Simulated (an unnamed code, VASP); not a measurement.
ZrSi15C15: results and run times by method

The system is a supercell of composition ZrSi15C15.

Cell: 31 atoms, edges of 7.586 Å, angles of 109.5°, 10.84 Å³ per atom. Single points with forces, run with the unnamed code. Settings: no spin polarisation. Each one ran with one NVIDIA H100 GPU and 2 threads of an AMD EPYC 7R13 (Zen 3).

Method  Basis                         k mesh         Gap (eV)  Largest force (eV/Å)  Wall time
LDA     PAW (an earlier set), 420 eV  1×1×1 shifted  0.65      0.193                 7.3 s
PBE     PAW (an earlier set), 420 eV  2×2×2 shifted  0.40      0.402                 10 s
r²SCAN  PAW (an earlier set), 500 eV  1×1×1 shifted  0.81      0.179                 6.5 s

No ratio to PBE is drawn for r²SCAN, since the runs differ in settings.

Another structure of this composition: 31 atoms, edges of 6.188, 6.188 and 10.129 Å, angles of 90°, 90° and 120°, 10.83 Å³ per atom. Single points with forces and stress, computed with VASP 6.6.1. Settings: a 1×1×1 k mesh; no spin polarisation.

Method   Basis                       Gap (eV)  Pressure (GPa)  Largest force (eV/Å)  Hardware                                               Notes
PBE      PAW (C, Si, Zr_sv), 520 eV  1.17      5.1             0.030                 1 MPI rank, Intel Xeon Platinum 8259CL (Cascade Lake)
r²SCANh  PAW (C, Si, Zr_sv), 580 eV  2.04      0.3             0.321                 1 MPI rank, AMD EPYC (Zen 5)                           PRECFOCK = Fast

Each step of the r²SCANh run was launched with:
    mpirun -np 1 vasp_gam > vasp.out

Each time is the wall time of a single run on a shared host, where other jobs can slow it. Other jobs may have used the GPU too. The unnamed code was a development build of December 2026, and later builds may differ in speed. Gaps lie between the cell's highest filled and lowest empty level on the k mesh. The 1×1×1 mesh is coarse, and a denser one would cost more. Results belong to these settings; their convergence is not shown here.
